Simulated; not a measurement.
# W2 at 10 levels of theory: results, times and hardware

W2 has 2 atoms, and is taken here as neutral and with spin multiplicity 7, which need not be its ground state. A run at the CCSDT(Q)/def2-SVP level (64 basis functions) needed 83 s, on one NVIDIA H100 GPU and 2 threads of an AMD EPYC 7R13 (Zen 3). Every run below took under five minutes.

Neighbour distances: W–W 2.15 Å. Single points, run with an electronic-structure code. Settings: def2-SVP (64 functions); core potential.

| Method | Energy (hartree) | Correlation energy (hartree) | Wall time | Hardware | Notes |
| --- | --- | --- | --- | --- | --- |
| PBE | −134.01700 | – | 16 s | 1 thread, AMD EPYC 7R13 (Zen 3) | unrestricted |
| r²SCAN | −134.00281 | – | 14 s | 1 thread, AMD EPYC 7R13 (Zen 3) | unrestricted |
| HF | −132.54297 | – | 9.0 s | 1 thread, AMD EPYC 7R13 (Zen 3) | unrestricted |
| B3LYP | −133.96573 | – | 3.8 s | 1 thread, AMD EPYC 7R13 (Zen 3) | unrestricted |
| PBE0 | −133.90321 | – | 3.8 s | 1 thread, AMD EPYC 7R13 (Zen 3) | unrestricted |
| ωB97M-V | −133.70400 | – | 19 s | 1 thread, AMD EPYC 7R13 (Zen 3) | unrestricted |
| PBE-QIDH | −133.49637 | – | 7.0 s | 1 thread, AMD EPYC 7R13 (Zen 3) | 8 frozen orbitals; unrestricted |
| RPA@PBE | −132.96735 | −0.45463 | 20 s | 1 thread, AMD EPYC 7R13 (Zen 3) | 8 frozen orbitals; unrestricted |
| CCSD(T) | −132.84984 | −0.32113 | 25 s | 1 thread, AMD EPYC 7R13 (Zen 3) | 8 frozen orbitals; restricted open-shell |
| CCSDT(Q) | −132.85542 | −0.32671 | 83 s | 1 × NVIDIA H100 + 2 threads, AMD EPYC 7R13 (Zen 3) | 8 frozen orbitals; restricted open-shell |

No ratio to PBE is drawn for the higher levels, because of different hardware or settings or searches for a lower state. ⟨S²⟩ of the unrestricted determinant reaches 12.72, against 12.00 for a pure spin state. CCSDT(Q) lies 5.58 millihartree below CCSD(T). The T1 diagnostic reaches 0.056, so coupled cluster is less dependable here than usual.

The CCSDT(Q) run was launched with `dft run in.yaml --threads 2 --pin off --events-out ev --progress --plain --max-ram 24576MiB --backend cuda --devices 0, --max-vram 18GiB`.

Times are wall-clock times, each measured once on a host shared with other jobs, which makes it rough. Other jobs may have used the GPU too. The program was a development build of December 2026, and later builds may differ in speed. Unless noted, its times include a search for a lower state from other starts. The results hold for the settings shown, and need not be converged.
